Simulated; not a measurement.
What r²SCAN and PBE0 cost for C3H11BS

C3H11BS (SMILES C[BH2-][SH+]CC) has 16 atoms, and is taken here as neutral and with spin multiplicity 3, which need not be its ground state. A run at the PBE0/def2-SVPD level (195 basis functions) needed 24 s, on 2 threads of an Intel Xeon Platinum 8259CL (Cascade Lake). Every run below took under a minute.

Neighbour distances include: C–S 1.82 Å, B–S 1.99 Å, C–C 1.51 Å, B–C 1.60 Å. Single point, computed with an electronic-structure code. Settings: def2-SVPD (195 functions); unrestricted. PBE0 took 24 s on 2 threads of an Intel Xeon Platinum 8259CL (Cascade Lake). Result: energy −543.20562 hartree.

Another geometry was used too. Neighbour distances include: C–S 1.84 Å, B–S 2.04 Å, C–C 1.52 Å, B–C 1.61 Å. Single point, computed with an electronic-structure code. Settings: def2-SVP (129 functions); unrestricted; no search from other starts. r²SCAN-D4 took 4.8 s on 2 threads of an Intel Xeon Platinum 8259CL (Cascade Lake). Result: energy −543.38799 hartree.

The PBE0/def2-SVPD run was launched with:
    dft run input.yaml --threads 2 --pin off --max-ram 6090MiB --events-out events.jsonl --progress --plain --runs-dir runs

Each time is the wall time of a single run on a shared host, where other jobs can slow it. The times of the program are those of a development build of December 2026. Unless noted, its times include a search for a lower state from other starts. The results hold for the settings shown, and need not be converged.
